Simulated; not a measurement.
# How long does HSE06 take for LiSi47C48?

The system is a supercell of composition LiSi47C48 with a charge of +2 per cell. A run at the HSE06 level (96 atoms, 1×1×1 shifted k mesh) finished in 9.6 min, on 8 threads of an Arm Neoverse V2, building on an earlier run. Every run below took under ten minutes.

Cell: 96 atoms, edges of 10.718, 10.718 and 10.129 Å, angles of 90°, 90° and 120°, 10.50 Å³ per atom. Single points with forces, run with an electronic-structure code. Settings: spin-polarised; total moment held. Hardware for each run: 8 threads of an Arm Neoverse V2.
- PBE (plane waves to 420 eV with PAW (an earlier set); 2×2×2 shifted mesh; started from an earlier run; also populations, field gradients and analysis of states): 2.6 min; gap 0.13 eV, largest force 0.258 eV/Å, net moment 1.00 μB
- r²SCAN (plane waves to 500 eV with PAW (an earlier set); 1×1×1 shifted mesh): 51 s; gap 0.18 eV, largest force 0.335 eV/Å, net moment 1.00 μB
- HSE06 (plane waves to 420 eV with PAW (an earlier set); 1×1×1 shifted mesh; started from an earlier run; also populations, field gradients and analysis of states): 9.6 min; largest force 0.490 eV/Å

No ratio to PBE is drawn for r²SCAN or HSE06, since the runs differ in settings. At one k point in this cell, the results of HSE06 may be off.

The HSE06 run was launched with `dft run input.yaml --threads 8 --pin off --max-ram 18841MiB --backend cpu --events-out ev --progress --plain --runs-dir out`.

Times are wall-clock times, each measured once on a shared host, where other jobs can slow it. The program was a development build of December 2026, and later builds may differ in speed. With spin, its times can include a search for a lower state. Gaps lie between the cell's highest filled and lowest empty level on the k mesh. Results belong to these settings; their convergence is not shown here.
